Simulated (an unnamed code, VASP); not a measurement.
# The cost of calculations on HfS2

The system is a crystal of composition HfS2. A run at the HSE06 level (3 atoms, 6×6×6 k mesh) took 3.9 min in the unnamed code, on 2 threads of an Arm Neoverse N1.

Cell: 3 atoms, space group Fm-3m, edges of 4.395 Å, angles of 60°, 20.01 Å³ per atom. Single points with forces and stress, run with the unnamed code. Settings: a 6×6×6 k mesh; no spin polarisation.
- PBE (plane waves to 420 eV with PAW): 0.91 s on 4 threads of an Arm Neoverse N1; gap 0.22 eV, pressure 1.0 GPa
- r²SCAN (plane waves to 500 eV with PAW; also fields on a grid): 3.2 s on 4 threads of an Arm Neoverse N1; gap 0.14 eV, pressure 0.0 GPa
- HSE06 (plane waves to 420 eV with PAW; also bands on a path): 3.9 min on 2 threads of an Arm Neoverse N1; gap 0.27 eV, pressure −0.1 GPa

No ratio to PBE is drawn for r²SCAN or HSE06, since the runs differ in hardware or settings. From PBE to HSE06 the gap goes from 0.22 to 0.27 eV.

The starting cell is the same as above. Relaxation of cell and atoms, run with VASP 6.6.1. Settings: plane waves to 500 eV with PAW (Hf_pv, S); a 4×4×4 k mesh; no spin polarisation. HSE06 result: relaxed volume 19.74 Å³/atom, gap 0.19 eV.

Starting cell: 3 atoms, space group Fm-3m, edges of 4.392 Å, angles of 60°, 19.97 Å³ per atom. Relaxation of cell and atoms, run with VASP 6.6.1. Settings: plane waves to 600 eV with PAW (Hf_pv, S); a 10×10×10 k mesh; no spin polarisation. r²SCAN result: relaxed volume 19.87 Å³/atom, gap 0.11 eV.

The HSE06 (unnamed code) run was launched with `dft run input.yaml --threads 2 --pin off --max-ram 2211MiB --backend cpu --events-out ev --progress --plain --runs-dir out`.

Each time is the wall time of a single run on a shared host, where other jobs can slow it. The unnamed code was a development build of December 2026, and later builds may differ in speed. Gaps are read on the k mesh, which can miss the band edges. Results belong to these settings; their convergence is not shown here.
